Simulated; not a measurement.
# How long does r²SCAN take for C5H9OP?

C5H9OP (SMILES C=C[PH](=O)C1CC1) has 16 atoms, and is taken here as neutral and with spin multiplicity 1. A run at the r²SCAN-D4/def2-SVP level (147 basis functions) finished in 2.2 s, on 4 threads of an Arm Neoverse V1.

Neighbour distances include: P–O 1.46 Å, C–P 1.81 to 1.82 Å, C–C 1.32 to 1.50 Å, P–H 1.40 Å. Single points, run with an electronic-structure code. Hardware for each run: 4 threads of an Arm Neoverse V1.
- r²SCAN-D4 (def2-SVP, 147 functions; no search from other starts): 2.2 s; energy −611.99044 hartree
- HF (STO-3G, 48 functions): 0.22 s; energy −602.82221 hartree

No ratio is drawn from the two times, since the runs differ in settings.

The r²SCAN-D4/def2-SVP run was launched with `dft run input.yaml --threads 4 --pin off --max-ram 7830MiB --events-out events.jsonl --progress --plain --runs-dir runs`.

Each time is the wall time of a single run on a shared host, where other jobs can slow it. The times of the program are those of a development build of December 2026. Unless noted, its times include a search for a lower state from other starts. Results belong to these settings; their convergence is not shown here.
